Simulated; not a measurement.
How long does B3LYP take for CH4ClFSSi2?

CH4ClFSSi2 (SMILES F[SiH](Cl)C([SiH3])=S) has 10 atoms, and is taken here as neutral and with spin multiplicity 1. A geometry optimisation at the B3LYP/6-31G* level (114 basis functions) finished in 40 s, on 2 threads of an Arm Neoverse V1. Every run below took under a minute.

Neighbour distances at the start include: Si–Cl 2.03 Å, Si–F 1.64 Å, C–S 1.67 Å, Si–C 1.80 to 1.89 Å. Geometry optimisations, run with an electronic-structure code.

Method  Basis                     Energy (hartree)  Dipole (D)  Wall time  Hardware
HF      def2-SVP (120 functions)  −1574.05304       0.85        17 s       2 threads, Intel Xeon Platinum 8375C (Ice Lake)
B3LYP   6-31G* (114 functions)    −1577.80909       1.03        40 s       2 threads, Arm Neoverse V1

No ratio is drawn from the two times, since the runs differ in hardware and settings.

The B3LYP/6-31G* run was launched with:
    dft run input.yaml --threads 2 --pin off --max-ram 3072MiB --backend cpu --events-out ev --progress --plain --runs-dir out

Each time is the wall time of a single run on a host shared with other jobs, which makes it rough. The program was a development build of December 2026, and later builds may differ in speed. Unless noted, its times include a search for a lower state from other starts. Results belong to these settings; their convergence is not shown here.
